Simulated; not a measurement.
Timings for CH3BOS: LDA, CCSD(T) and more

CH3BOS (SMILES SB1CO1) has 7 atoms, and is taken here as neutral and with spin multiplicity 1. A run at the CCSD(T)/def2-TZVPP level (177 basis functions) needed 27 s, on 2 threads of an Arm Neoverse V2. Every run below took under a minute.

Neighbour distances include: B–S 1.77 Å, C–O 1.50 Å, B–O 1.34 Å, B–C 1.51 Å. Single points, computed with an electronic-structure code. Each one ran with 2 threads of an Arm Neoverse V2.

Method     Basis                       Energy (hartree)  Correlation energy (hartree)  HOMO–LUMO gap (eV)  Dipole (D)  Wall time  Notes
LDA        def2-TZVPP (177 functions)  −535.71344        –                             5.86                –           0.90 s
BLYP-D4    def2-TZVPP (177 functions)  −538.23488        –                             5.98                –           1.6 s
B97M-V     def2-TZVPP (177 functions)  −538.15725        –                             6.76                –           6.0 s
r²SCAN-D4  def2-TZVPP (177 functions)  −538.16355        –                             6.62                0.50        3.5 s      also forces
BHLYP-D4   def2-TZVPP (177 functions)  −538.19232        –                             10.34               –           1.8 s
HSE06-D4   def2-TZVPP (177 functions)  −537.95308        –                             7.47                –           2.2 s
PBE0-D4    def2-TZVPP (177 functions)  −537.96802        –                             8.26                –           1.8 s
PBE-QIDH   def2-TZVPP (177 functions)  −537.85500        –                             –                   –           3.6 s      8 frozen orbitals
MP2        def2-QZVPP (331 functions)  −537.51606        −0.72071                      –                   –           9.5 s      8 frozen orbitals
RPA@PBE    def2-TZVPP (177 functions)  −537.81930        −1.08686                      –                   –           2.9 s      8 frozen orbitals
CCSD(T)    def2-TZVPP (177 functions)  −537.50848        −0.73055                      –                   –           27 s       8 frozen orbitals

On like hardware and at like settings, PBE-QIDH/def2-TZVPP took about 2.2 times as long as BLYP-D4/def2-TZVPP, RPA@PBE/def2-TZVPP about 1.7 times and CCSD(T)/def2-TZVPP about 16 times. No ratio to BLYP-D4/def2-TZVPP is drawn for r²SCAN-D4/def2-TZVPP or MP2/def2-QZVPP, since the runs differ in settings.

The CCSD(T)/def2-TZVPP run was launched with:
    dft run in.yaml --threads 2 --pin off --events-out ev --progress --plain --max-ram 4352MiB

Each time is the wall time of a single run on a shared host, where other jobs can slow it. The times of the program are those of a development build of December 2026. Unless noted, its times include a search for a lower state from other starts. Results belong to these settings; their convergence is not shown here.
